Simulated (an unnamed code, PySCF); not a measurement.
# How long does CCSD(T) take for C5MoO5?

C5MoO5 has 11 atoms, and is taken here as neutral and with spin multiplicity 1. A run at the CCSD(T)/def2-SVP level (171 basis functions) needed 7.9 min in PySCF, on 4 threads of an Intel Xeon 6975P-C (Granite Rapids).

Neighbour distances: Mo–C 1.93 to 2.05 Å, C–O 1.14 to 1.15 Å. Single points, run with the unnamed code. Settings: core potential. Each one ran with 8 threads of an Arm Neoverse V2.

| Method | Basis | Energy (hartree) | Dipole (D) | Notes |
| --- | --- | --- | --- | --- |
| LDA | def2-TZVPP | −630.75602 | 2.39 | also forces |
| PBE-D4 | def2-TZVPP | −634.68380 | 2.42 | also forces |
| B97M-V | def2-TZVPP | −635.12347 | 2.66 | also forces |
| r²SCAN-D4 | def2-TZVPP | −634.99212 | 2.58 | also forces |
| B3LYP-D4 | def2-TZVPP | −635.26210 | 2.66 | also forces |
| PBE0-D4 | def2-TZVPP | −634.59186 | 2.65 | also forces |
| ωB97M-V | def2-TZVPP | −634.98630 | 2.72 | also forces |
| PBE-QIDH | def2-TZVPP | −634.41774 | – |  |
| MP2 | def2-TZVPP | −633.91969 | – |  |
| CCSD(T) | def2-SVP (160 functions) | −632.74025 | – |  |

Neighbour distances: Mo–C 1.93 to 2.05 Å, C–O 1.14 to 1.15 Å. Single points, run with PySCF 2.14.0. Settings: density fitting; core potential. Hardware for each run: 4 threads of an Intel Xeon 6975P-C (Granite Rapids).

| Method | Basis | Energy (hartree) | Correlation energy (hartree) | HOMO–LUMO gap (eV) | Dipole (D) | Wall time | Notes |
| --- | --- | --- | --- | --- | --- | --- | --- |
| PBE-D4 | def2-TZVPP (366 functions) | −634.68393 | – | 2.03 | 2.42 | 22 s |  |
| r²SCAN-D4 | def2-TZVPP (366 functions) | −634.99215 | – | 2.29 | 2.58 | 35 s |  |
| B3LYP-D4 | def2-TZVPP (366 functions) | −635.26212 | – | 3.30 | 2.67 | 17 s |  |
| B2PLYP | def2-TZVPP (366 functions) | −634.77475 | – | – | – | 20 s | 10 frozen orbitals |
| MP2 | def2-TZVPP (366 functions) | −633.97279 | −2.46309 | – | – | 10 s | 10 frozen orbitals |
| CCSD(T) | def2-SVP (171 functions) | −632.76411 | −1.96923 | – | – | 7.9 min | 10 frozen orbitals |

With matching settings and hardware, B3LYP-D4/def2-TZVPP took about 0.76 times as long as PBE-D4/def2-TZVPP, B2PLYP/def2-TZVPP about as long and MP2/def2-TZVPP about 0.47 times. A ratio under one can come from fewer iterations or a quieter host. No ratio to PBE-D4/def2-TZVPP is drawn for CCSD(T)/def2-SVP, since the runs differ in settings.

The CCSD(T)/def2-SVP (PySCF) run was launched with `python input.py`.

Each time is the wall time of a single run on a host shared with other jobs, which makes it rough. The results hold for the settings shown, and need not be converged.
